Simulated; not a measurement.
# SiS2: results and run times by method

The system is a sheet of composition SiS2. A run at the r²SCAN level (3 atoms, 8×8×1 k mesh) took 2.0 min, on 1 thread of an Arm Neoverse V1. Every run below took under five minutes.

Cell: 3 atoms, edges of 3.384, 3.384 and 28.805 Å, angles of 90°. Single points with forces, stress, bands on a path, DOS, Bader charges and populations, run with an electronic-structure code. Settings: an 8×8×1 k mesh; no spin polarisation. Each one ran with 1 thread of an Arm Neoverse V1.

| Method | Basis | Gap (eV) | Largest force (eV/Å) | Wall time | Notes |
| --- | --- | --- | --- | --- | --- |
| PBE | PAW, 420 eV | 1.69 | 0.006 | 61 s | also fields on a grid |
| r²SCAN | PAW, 500 eV | 2.09 | 0.313 | 2.0 min |  |

No ratio is drawn from the two times, since the runs differ in settings.

The r²SCAN run was launched with `dft run input.yaml --threads 1 --pin off --max-ram 2048MiB --backend cpu --events-out ev --progress --plain --runs-dir out`.

Times are wall-clock times, each measured once on a shared host, where other jobs can slow it. The program was a development build of December 2026, and later builds may differ in speed. Gaps are read on the k mesh, which can miss the band edges. The results hold for the settings shown, and need not be converged.
